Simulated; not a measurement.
# How long does CCSD(T) take for C3H7F4OTa?

C3H7F4OTa has 16 atoms, and is taken here as neutral and with spin multiplicity 1. A run at the CCSD(T)/def2-SVP level (170 basis functions) finished in 1.8 min, on 8 threads of an Arm Neoverse V2. Every run below took under five minutes.

Neighbour distances include: Ta–F 1.88 Å, Ta–O 1.82 Å, C–O 1.43 Å, C–C 1.51 Å. Single points, run with an electronic-structure code. Settings: core potential. Each one ran with 8 threads of an Arm Neoverse V2.

| Method | Basis | Energy (hartree) | Dipole (D) | Wall time | Notes |
| --- | --- | --- | --- | --- | --- |
| LDA | def2-TZVPP | −646.49528 | 5.05 | 3.1 s | also forces |
| PBE-D4 | def2-TZVPP | −650.20029 | 4.91 | 4.6 s | also forces |
| B97M-V | def2-TZVPP | −650.61942 | 4.91 | 19 s | also forces |
| r²SCAN-D4 | def2-TZVPP | −650.54540 | 5.01 | 7.9 s | also forces |
| B3LYP-D4 | def2-TZVPP | −650.81785 | 5.05 | 8.7 s | also forces |
| PBE0-D4 | def2-TZVPP | −650.15880 | 5.04 | 8.6 s | also forces |
| ωB97M-V | def2-TZVPP | −650.50426 | 4.96 | 18 s | also forces |
| PBE-QIDH | def2-TZVPP | −649.97783 | – | 13 s |  |
| MP2 | def2-TZVPP | −649.43458 | – | 9.1 s |  |
| CCSD(T) | def2-SVP (170 functions) | −648.25848 | – | 1.8 min |  |

On like hardware and at like settings, r²SCAN-D4/def2-TZVPP took about 1.7 times as long as PBE-D4/def2-TZVPP, and ωB97M-V/def2-TZVPP about 4.0 times. No ratio to PBE-D4/def2-TZVPP is drawn for PBE-QIDH/def2-TZVPP, MP2/def2-TZVPP or CCSD(T)/def2-SVP, since the runs differ in settings.

The CCSD(T)/def2-SVP run was launched with `dft run input.yaml --threads 8 --pin off --max-ram 18432MiB --backend cpu --events-out ev --progress --plain --runs-dir out`.

Times are wall-clock times, each measured once on a shared host, where other jobs can slow it. The times of the program are those of a development build of December 2026. Unless noted, its times include a search for a lower state from other starts. Results belong to these settings; their convergence is not shown here.
